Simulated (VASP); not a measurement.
# K2ZrSi3O9: results and run times by method

The system is a periodic cell of composition K2ZrSi3O9. A run at the r²SCAN level (30 atoms, 4×4×3 k mesh) took 3.0 min in VASP, on one NVIDIA H100 GPU and 1 MPI rank on an AMD EPYC 7R13 (Zen 3).

Cell: 30 atoms, space group P6_3/m, edges of 7.030, 7.030 and 10.364 Å, angles of 90°, 90° and 120°, 14.79 Å³ per atom. Single points with forces, stress and field gradients, computed with VASP 6.6.1. Settings: a 4×4×3 k mesh; no spin polarisation. Each run used one NVIDIA H100 GPU and 1 MPI rank on an AMD EPYC 7R13 (Zen 3).
- PBE (plane waves to 520 eV with PAW (K_sv, O, Si, Zr_sv)): 2.9 min; gap 4.81 eV, pressure −0.7 GPa, largest force 0.230 eV/Å
- r²SCAN (plane waves to 580 eV with PAW (K_sv, O, Si, Zr_sv)): 3.0 min; gap 5.42 eV, pressure −4.7 GPa, largest force 0.369 eV/Å

No cost ratio is given, since the runs differ in settings. The time of r²SCAN includes a first step with PBE, which took 66 s. A busy host probably lengthened the run of PBE.

Each step of the r²SCAN run was launched with `mpirun -np 1 vasp_std > vasp.out`.

Times are wall-clock times, each measured once on a shared host, where other jobs can slow it. Other jobs may have used the GPU too. Gaps are read on the k mesh, which can miss the band edges. The results hold for the settings shown, and need not be converged.
